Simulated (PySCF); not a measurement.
# What CAM-B3LYP and PBE0 cost for C2H6GeNO2

C2H6GeNO2 has 12 atoms, and is taken here with a charge of −1 and with spin multiplicity 1. An NMR calculation at the PBE0/pcSseg-1 level (156 basis functions) took 58 s in PySCF, on 1 thread of an AMD EPYC. Every run below took under five minutes.

Neighbour distances include: Ge–N 1.97 Å, Ge–C 2.34 Å, C–O 1.12 to 1.20 Å, C–N 1.41 Å. No bond of normal length joins C2H4GeNO2, H and H, which come within 1.59 Å. TDDFT calculation with polarisability, computed with PySCF 2.14.0 (with in-house routines). Settings: def2-SVPD (192 functions); density fitting. CAM-B3LYP (5 singlets and 2 triplets) took 75 s on 1 thread of an AMD EPYC. Result: lowest singlet excitation 3.53 eV, HOMO–LUMO gap 6.06 eV.

The geometry is the same as above. NMR calculation with field gradients and a triplet excitation, run with PySCF 2.14.0 (with in-house routines). Settings: pcSseg-1 (156 functions); density fitting. PBE0 took 58 s on 1 thread of an AMD EPYC. Result: mean C shielding 39.6 ppm, mean H shielding 23.50 ppm, HOMO–LUMO gap 3.94 eV.

Times are wall-clock times, each measured once on a shared host, where other jobs can slow it. Results belong to these settings; their convergence is not shown here.
